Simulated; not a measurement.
# What LDA and CCSD(T) cost for TiH3O3Cl

TiH3O3Cl (SMILES [OH][Ti]([OH])([OH])[Cl]) has 8 atoms, and is taken here as neutral and with spin multiplicity 1. A run at the CCSD(T)/def2-TZVPP level (241 basis functions) needed 4.0 min, on 4 threads of an Arm Neoverse V1.

Neighbour distances: Ti–Cl 2.22 Å, Ti–O 1.78 to 1.79 Å, O–H 0.96 Å. Single points, computed with an electronic-structure code. Each run used 4 threads of an Arm Neoverse V1.

| Method | Basis | Energy (hartree) | Correlation energy (hartree) | HOMO–LUMO gap (eV) | Dipole (D) | Wall time | Notes |
| --- | --- | --- | --- | --- | --- | --- | --- |
| LDA | def2-TZVPP (241 functions) | −1532.39905 | – | 4.31 | – | 1.4 s |  |
| revPBE-D4 | def2-TZVPP (241 functions) | −1537.28431 | – | 4.39 | – | 2.4 s |  |
| B97M-V | def2-TZVPP (241 functions) | −1537.11360 | – | 4.89 | – | 9.5 s |  |
| r²SCAN-D4 | def2-TZVPP (241 functions) | −1537.36014 | – | 4.82 | 2.67 | 6.0 s | also forces |
| HSE06-D4 | def2-TZVPP (241 functions) | −1536.89322 | – | 6.02 | – | 4.0 s |  |
| LC-ωPBE | def2-TZVPP (241 functions) | −1537.06370 | – | 11.82 | – | 3.1 s |  |
| PBE0-D4 | def2-TZVPP (241 functions) | −1536.91928 | – | 6.81 | – | 3.7 s |  |
| B2PLYP | def2-TZVPP (241 functions) | −1537.08041 | – | – | – | 7.5 s | 13 frozen orbitals |
| MP2 | def2-QZVPP (424 functions) | −1536.09202 | −1.46551 | – | – | 18 s | 13 frozen orbitals |
| RPA@PBE | def2-TZVPP (241 functions) | −1536.54641 | −2.07849 | – | – | 6.5 s | 13 frozen orbitals |
| CCSD(T) | def2-TZVPP (241 functions) | −1536.01571 | −1.42770 | – | – | 4.0 min | 13 frozen orbitals |

On like hardware and at like settings, B2PLYP/def2-TZVPP took about 5.2 times as long as LDA/def2-TZVPP, RPA@PBE/def2-TZVPP about 4.5 times and CCSD(T)/def2-TZVPP about 170 times. No ratio to LDA/def2-TZVPP is drawn for r²SCAN-D4/def2-TZVPP or MP2/def2-QZVPP, since the runs differ in settings.

The CCSD(T)/def2-TZVPP run was launched with `dft run in.yaml --threads 4 --pin off --events-out ev --progress --plain --max-ram 10444MiB`.

Times are wall-clock times, each measured once on a host shared with other jobs, which makes it rough. The times of the program are those of a development build of December 2026. Unless noted, its times include a search for a lower state from other starts. Results belong to these settings; their convergence is not shown here.
